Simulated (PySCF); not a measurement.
# Timings for C2H16N2O2Si5: mPW1PW91 and PBE0

C2H16N2O2Si5 (SMILES C=C[SiH2]N[SiH](N[SiH2]O[SiH3])O[SiH3]) has 27 atoms, and is taken here as neutral and with spin multiplicity 1. A run at the PBE0/def2-SVP level (254 basis functions) took 34 s in PySCF, on 1 thread of an Arm Neoverse V1. Every run below took under a minute.

Neighbour distances include: Si–O 1.61 to 1.62 Å, Si–N 1.72 to 1.73 Å, Si–C 1.88 Å, C–C 1.32 Å. NMR calculation, computed with PySCF 2.14.0 (with in-house routines). Settings: 6-31G* (206 functions); density fitting. mPW1PW91 took 57 s on 1 thread of an Arm Neoverse V1. Result: mean C shielding 66.3 ppm, mean H shielding 27.54 ppm, HOMO–LUMO gap 7.19 eV.

The geometry is the same as above. Single point, run with PySCF 2.14.0 (with in-house routines). Settings: def2-SVP (254 functions); density fitting. PBE0 took 34 s on 1 thread of an Arm Neoverse V1. Result: energy −1791.75436 hartree, HOMO–LUMO gap 7.07 eV, dipole 1.45 D.

Each time is the wall time of a single run on a shared host, where other jobs can slow it. Results belong to these settings; their convergence is not shown here.
